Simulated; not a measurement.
# CuAlGeH3F at 2 levels of theory: results, times and hardware

CuAlGeH3F has 7 atoms, and is taken here as neutral and with spin multiplicity 1. A run at the r²SCAN-D4/def2-SVP level (110 basis functions) finished in 3.3 s, on 2 threads of an Intel Xeon Platinum 8488C (Sapphire Rapids). Every run below took under ten seconds.

Neighbour distances include: Cu–Ge 2.30 Å, Al–Ge 2.46 Å, Cu–Al 2.72 Å, Al–F 1.67 Å. Single points, computed with an electronic-structure code. Each one ran with 2 threads of an Intel Xeon Platinum 8488C (Sapphire Rapids).
- r²SCAN-D4 (def2-SVP, 110 functions; no search from other starts): 3.3 s; energy −4060.88614 hartree, HOMO–LUMO gap 0.84 eV
- HF (STO-3G, 53 functions): 3.9 s; energy −4010.81486 hartree

No ratio is drawn from the two times, since the runs differ in settings.

The r²SCAN-D4/def2-SVP run was launched with `dft run input.yaml --threads 2 --pin off --max-ram 4350MiB --events-out events.jsonl --progress --plain --runs-dir runs`.

Times are wall-clock times, each measured once on a shared host, where other jobs can slow it. The times of the program are those of a development build of December 2026. Unless noted, its times include a search for a lower state from other starts. Results belong to these settings; their convergence is not shown here.
